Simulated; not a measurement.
How long does CCSD(T) take for MoHSOCl2F?

MoHSOCl2F (SMILES [OH][Mo]([F])(=[S])([Cl])[Cl]) has 7 atoms, and is taken here as neutral and with spin multiplicity 1. A run at the CCSD(T)/def2-TZVPP level (258 basis functions) took 4.0 min, on 8 threads of an Arm Neoverse V1.

Neighbour distances include: Mo–Cl 2.28 to 2.29 Å, Mo–S 2.06 Å, Mo–F 1.86 Å, Mo–O 1.85 Å. Single points, computed with an electronic-structure code. Settings: core potential. Each one ran with 8 threads of an Arm Neoverse V1.

Method     Basis                       Energy (hartree)  Correlation energy (hartree)  HOMO–LUMO gap (eV)  Dipole (D)  Wall time  Notes
LDA        def2-TZVPP (258 functions)  −1557.22226       –                             2.34                –           1.2 s
revPBE-D4  def2-TZVPP (258 functions)  −1562.60417       –                             2.41                –           1.9 s
B97M-V     def2-TZVPP (258 functions)  −1562.41828       –                             2.75                –           7.0 s
r²SCAN-D4  def2-TZVPP (258 functions)  −1562.70058       –                             2.66                1.94        4.7 s      also forces
HSE06-D4   def2-TZVPP (258 functions)  −1562.14311       –                             3.57                –           3.3 s
LC-ωPBE    def2-TZVPP (258 functions)  −1562.30788       –                             9.06                –           2.4 s
PBE0-D4    def2-TZVPP (258 functions)  −1562.17308       –                             4.34                –           3.0 s
PBE-QIDH   def2-TZVPP (258 functions)  −1561.83036       –                             –                   –           6.5 s      17 frozen orbitals
MP2        def2-QZVPP (435 functions)  −1561.04482       −1.82938                      –                   –           19 s       17 frozen orbitals
RPA@PBE    def2-TZVPP (258 functions)  −1561.50560       −2.45250                      –                   –           4.3 s      17 frozen orbitals
CCSD(T)    def2-TZVPP (258 functions)  −1560.89324       −1.72905                      –                   –           4.0 min    17 frozen orbitals

With matching settings and hardware, PBE-QIDH/def2-TZVPP took about 5.4 times as long as LDA/def2-TZVPP, RPA@PBE/def2-TZVPP about 3.5 times and CCSD(T)/def2-TZVPP about 200 times. No ratio to LDA/def2-TZVPP is drawn for r²SCAN-D4/def2-TZVPP or MP2/def2-QZVPP, since the runs differ in settings.

The CCSD(T)/def2-TZVPP run was launched with:
    dft run in.yaml --threads 8 --pin off --events-out ev --progress --plain --max-ram 18278MiB

Times are wall-clock times, each measured once on a shared host, where other jobs can slow it. The program was a development build of December 2026, and later builds may differ in speed. Unless noted, its times include a search for a lower state from other starts. The results hold for the settings shown, and need not be converged.
